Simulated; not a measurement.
# What PBE and RPA@PBE cost for C6H11BrN2

C6H11BrN2 (SMILES CCn1cc[n+](C)c1.[Br-]) has 20 atoms, and is taken here as neutral and with spin multiplicity 1. A run at the RPA@PBE/def2-TZVP level (362 basis functions) finished in 21 s, on 4 threads of an Arm Neoverse V2, building on an earlier run.

Neighbour distances: C–N 1.35 to 1.46 Å, C–C 1.36 to 1.52 Å, C–H 1.08 to 1.11 Å. No bond of normal length joins C6H11N2 and Br, which come within 2.72 Å. Single points, computed with an electronic-structure code. Settings: no search from other starts. Each run used 4 threads of an Arm Neoverse V2.

| Method | Basis | Energy (hartree) | Correlation energy (hartree) | HOMO–LUMO gap (eV) | Dipole (D) | Wall time | Notes |
| --- | --- | --- | --- | --- | --- | --- | --- |
| PBE-D4 | def2-TZVP (362 functions) | −2918.23631 | – | 3.15 | 7.98 | 7.5 s | started from an earlier run; also forces |
| B97M-V | def2-TZVP (362 functions) | −2918.56892 | – | 3.52 | – | 24 s | started from an earlier run |
| r²SCAN-D4 | def2-TZVP (362 functions) | −2918.83595 | – | 3.53 | – | 12 s | started from an earlier run |
| HF | 6-31G (121 functions) | −2914.40875 | – | 11.15 | – | 1.3 s |  |
| B3LYP-D4 | 6-31G (121 functions) | −2918.51834 | – | 4.58 | – | 2.6 s |  |
| PBE0-D4 | def2-TZVP (362 functions) | −2918.35576 | – | 5.03 | 8.43 | 18 s | started from an earlier run; also forces |
| PBE-QIDH | def2-TZVP (362 functions) | −2917.96639 | – | – | – | 20 s | 17 frozen orbitals; started from an earlier run |
| MP2 | def2-TZVP (362 functions) | −2916.70630 | −1.66567 | – | – | 15 s | 17 frozen orbitals; started from an earlier run |
| RPA@PBE | def2-TZVP (362 functions) | −2917.57346 | −2.63083 | – | – | 21 s | 17 frozen orbitals; started from an earlier run |

On like hardware and at like settings, B3LYP-D4/6-31G took about 2.0 times as long as HF/6-31G. No ratio to HF/6-31G is drawn for the other higher levels, since the runs differ in settings.

The RPA@PBE/def2-TZVP run was launched with `dft run in.yaml --threads 4 --pin off --events-out ev --progress --plain --max-ram 6963MiB`.

Each time is the wall time of a single run on a shared host, where other jobs can slow it. The times of the program are those of a development build of December 2026. The results hold for the settings shown, and need not be converged.
